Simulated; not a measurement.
# C3H2KNa: results and run times by method

C3H2KNa has 7 atoms, and is taken here as neutral and with spin multiplicity 1. A run at the r²SCAN-D4/def2-SVP level (91 basis functions) finished in 2.0 s, on 1 thread of an Intel Xeon 6975P-C (Granite Rapids). Every run below took under ten seconds.

Neighbour distances include: K–Na 3.32 Å, K–C 2.78 to 3.20 Å, Na–C 2.41 to 2.47 Å, C–C 1.28 to 1.31 Å. Single points, run with an electronic-structure code. Hardware for each run: 1 thread of an Intel Xeon 6975P-C (Granite Rapids).

| Method | Basis | Energy (hartree) | Wall time | Notes |
| --- | --- | --- | --- | --- |
| r²SCAN-D4 | def2-SVP (91 functions) | −877.25219 | 2.0 s | no search from other starts |
| HF | STO-3G (39 functions) | −866.07841 | 0.24 s |  |

No ratio is drawn from the two times, since the runs differ in settings.

The r²SCAN-D4/def2-SVP run was launched with `dft run input.yaml --threads 1 --pin off --max-ram 2610MiB --events-out events.jsonl --progress --plain --runs-dir runs`.

Each time is the wall time of a single run on a shared host, where other jobs can slow it. The program was a development build of December 2026, and later builds may differ in speed. Unless noted, its times include a search for a lower state from other starts. Results belong to these settings; their convergence is not shown here.
